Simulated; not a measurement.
# CH7GeNSi: results and run times by method

CH7GeNSi (SMILES C[SiH2][Ge-]=[NH2+]) has 11 atoms, and is taken here as neutral and with spin multiplicity 1. A run at the CCSD(T)/def2-SVP level (113 basis functions) needed 14 s, on 2 threads of an Arm Neoverse V1. Every run below took under a minute.

Neighbour distances include: Ge–Si 2.47 Å, Ge–N 1.84 Å, Si–C 1.89 Å, Si–H 1.50 Å. Single points, computed with an electronic-structure code. Each run used 2 threads of an Arm Neoverse V1.
- MP2 (def2-TZVPP, 250 functions; 16 frozen orbitals): 7.8 s; energy −2461.50546 hartree, correlation energy −0.75746 hartree
- CCSD(T) (def2-SVP, 113 functions; 16 frozen orbitals): 14 s; energy −2460.96912 hartree, correlation energy −0.70152 hartree

No cost ratio is given, since the runs differ in settings.

Another geometry was used too. Neighbour distances include: Ge–Si 2.43 Å, Ge–N 1.80 Å, Si–C 1.91 Å, Si–H 1.48 Å. Single point, run with an electronic-structure code. Settings: def2-SVP (113 functions); no search from other starts. r²SCAN-D4 took 2.4 s on 2 threads of an Arm Neoverse V1. Result: energy −2463.05527 hartree.

The CCSD(T)/def2-SVP run was launched with `dft run input.yaml --threads 2 --pin off --max-ram 4350MiB --events-out events.jsonl --progress --plain --runs-dir runs`.

Each time is the wall time of a single run on a host shared with other jobs, which makes it rough. The times of the program are those of a development build of December 2026. Unless noted, its times include a search for a lower state from other starts. The results hold for the settings shown, and need not be converged.
